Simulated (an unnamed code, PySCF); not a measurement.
# Timings for SiH2Cl2: PBE, CCSD(T) and more

SiH2Cl2 has 5 atoms, and is taken here with a charge of +1 and with spin multiplicity 2.

Neighbour distances: Si–Cl 2.04 Å, Si–H 1.48 Å. Single points, run with PySCF 2.14.0. Settings: STO-6G (29 functions); unrestricted. Each one ran with 1 thread of an Arm Neoverse V2.

| Method | Energy (hartree) | Correlation energy (hartree) | Wall time | Notes |
| --- | --- | --- | --- | --- |
| PBE | −1206.04869 | – | 9.0 s |  |
| SVWN5 | −1202.31037 | – | 6.9 s |  |
| r²SCAN | −1206.58433 | – | 13 s |  |
| B3LYP | −1206.59613 | – | 9.0 s |  |
| M06-2X | −1206.48582 | – | 13 s |  |
| PBE0 | −1206.20181 | – | 8.7 s |  |
| B2PLYP | −1206.10634 | – | 9.0 s | 15 frozen orbitals |
| MP2 | −1204.81134 | −0.06631 | 1.2 s | 15 frozen orbitals |
| CISD | −1204.83280 | −0.08777 | 1.3 s | 15 frozen orbitals |
| CCSD(T) | −1204.83998 | −0.09495 | 1.3 s | 15 frozen orbitals |
| CCSDT | −1204.84128 | −0.09625 | 3.6 s | 15 frozen orbitals |

On like hardware and at like settings, PBE0 took about as long as PBE, B2PLYP about as long and CCSDT about 0.40 times as long. A ratio under one can come from fewer iterations or a quieter host. No ratio to PBE is drawn for MP2, CISD or CCSD(T), because of a very short run. CCSDT lies 1.30 millihartree below CCSD(T).

Another geometry was used too. Neighbour distances: Si–Cl 2.01 Å, Si–H 1.48 to 1.60 Å. Single points, run with the unnamed code. Settings: def2-TZVP (123 functions); unrestricted. Hardware for each run: 1 thread of an Arm Neoverse V2.

| Method | Energy (hartree) | Correlation energy (hartree) | Notes |
| --- | --- | --- | --- |
| PBE | −1210.30341 | – |  |
| r²SCAN | −1210.73961 | – |  |
| HF | −1208.82889 | – |  |
| B3LYP | −1210.87085 | – |  |
| MP2 | −1209.30056 | −0.47166 | 15 frozen orbitals |
| CCSD(T) | −1209.37240 | −0.54350 | 15 frozen orbitals |

No ratio to PBE is drawn for the higher levels, because of different settings or searches for a lower state. MP2 gives 87 % of the correlation energy of CCSD(T).

The CCSD(T)/def2-TZVP run was launched with `dft run molecule.yaml --threads 1 --pin off --max-ram 3480MiB --events-out events.jsonl --progress --plain --runs-dir runs`.

Times are wall-clock times, each measured once on a shared host, where other jobs can slow it. The results hold for the settings shown, and need not be converged.
